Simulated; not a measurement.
GeSiNH6 at 3 levels of theory: results, times and hardware

GeSiNH6 (SMILES [NH2][GeH][SiH3]) has 9 atoms, and is taken here as neutral and with spin multiplicity 2. A run at the CCSD(T)/def2-SVP level (94 basis functions) finished in 16 s, on 2 threads of an Intel Xeon Platinum 8259CL (Cascade Lake).

Neighbour distances include: Ge–Si 2.42 Å, Ge–N 1.87 Å, Ge–H 1.57 Å, Si–H 1.51 Å. Single points, run with an electronic-structure code. Settings: unrestricted. Each run used 2 threads of an Intel Xeon Platinum 8259CL (Cascade Lake).

Method   Basis                       Energy (hartree)  Correlation energy (hartree)  Wall time  Notes
MP2      def2-TZVPP (205 functions)  −2422.84375       −0.58632                      6.6 s      15 frozen orbitals
CCSD(T)  def2-SVP (94 functions)     −2422.36572       −0.54723                      16 s       15 frozen orbitals

No ratio is drawn from the two times, since the runs differ in settings.

Another geometry was used too. Neighbour distances include: Ge–Si 2.42 Å, Ge–N 1.85 Å, Ge–H 1.59 Å, Si–H 1.46 to 1.47 Å. Single point, computed with an electronic-structure code. Settings: def2-SVP (94 functions); unrestricted; no search from other starts. r²SCAN-D4 took 2.7 s on 2 threads of an Intel Xeon Platinum 8259CL (Cascade Lake). Result: energy −2424.36152 hartree.

The CCSD(T)/def2-SVP run was launched with:
    dft run input.yaml --threads 2 --pin off --max-ram 4350MiB --events-out events.jsonl --progress --plain --runs-dir runs

Each time is the wall time of a single run on a shared host, where other jobs can slow it. The program was a development build of December 2026, and later builds may differ in speed. Unless noted, its times include a search for a lower state from other starts. The results hold for the settings shown, and need not be converged.
